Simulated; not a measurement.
# Timings for C6H18InN: PBE, PBE0 and more

C6H18InN has 26 atoms, and is taken here as neutral and with spin multiplicity 3, which need not be its ground state. A run at the PBE0-D4/def2-TZVP level (375 basis functions) needed 4.6 min, on 4 threads of an Arm Neoverse V1.

Neighbour distances include: In–N 2.44 Å, In–C 2.21 Å, C–C 1.53 Å, N–H 1.02 Å. Single points, run with an electronic-structure code. Settings: def2-TZVP (375 functions); unrestricted; no search from other starts; core potential. Each run used 4 threads of an Arm Neoverse V1.

| Method | Energy (hartree) | Wall time | Notes |
| --- | --- | --- | --- |
| PBE-D4 | −483.90300 | 20 s | started from an earlier run |
| r²SCAN-D4 | −484.18504 | 72 s | started from an earlier run |
| PBE0-D4 | −483.93721 | 4.6 min |  |

No ratio to PBE-D4 is drawn for r²SCAN-D4 or PBE0-D4, because of different settings or a start from an earlier run.

The PBE0-D4 run was launched with `dft run in.yaml --threads 4 --pin off --events-out ev --progress --plain --max-ram 6963MiB`.

Each time is the wall time of a single run on a shared host, where other jobs can slow it. The program was a development build of December 2026, and later builds may differ in speed. The results hold for the settings shown, and need not be converged.
